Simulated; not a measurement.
# Timings for Zn15Sn8O32: PBEsol and HSE06

The system is a supercell of composition Zn15Sn8O32 with a charge of −1 per cell. A run at the HSE06 level (55 atoms, 1×1×1 shifted k mesh) finished in 72 s, on one NVIDIA H100 GPU and 2 threads of an AMD EPYC 7R13 (Zen 3), building on an earlier run. Every run below took under five minutes.

Cell: 55 atoms, edges of 8.654, 8.654 and 8.672 Å, angles of 90°, 90° and 87.7°, 11.80 Å³ per atom. Single points with forces, computed with an electronic-structure code. Settings: plane waves to 420 eV with PAW (an earlier set); a 1×1×1 shifted k mesh; spin-polarised; total moment held; started from an earlier run. Hardware for each run: one NVIDIA H100 GPU and 2 threads of an AMD EPYC 7R13 (Zen 3).
- PBEsol: 5.3 s; gap 0.03 eV, largest force 0.078 eV/Å, net moment 1.00 μB
- HSE06 (also populations, field gradients and analysis of states): 72 s; gap 0.58 eV, largest force 0.495 eV/Å, net moment 1.00 μB

No ratio is drawn from the two times, since the runs differ in settings. The gap is 0.55 eV wider with HSE06 than with PBEsol. At one k point in this cell, the results of HSE06 may be off.

Times are wall-clock times, each measured once on a host shared with other jobs, which makes it rough. Other jobs may have used the GPU too. The program was a development build of December 2026, and later builds may differ in speed. With spin, its times can include a search for a lower state. Gaps lie between the cell's highest filled and lowest empty level on the k mesh. The 1×1×1 mesh is coarse, and a denser one would cost more. Results belong to these settings; their convergence is not shown here.
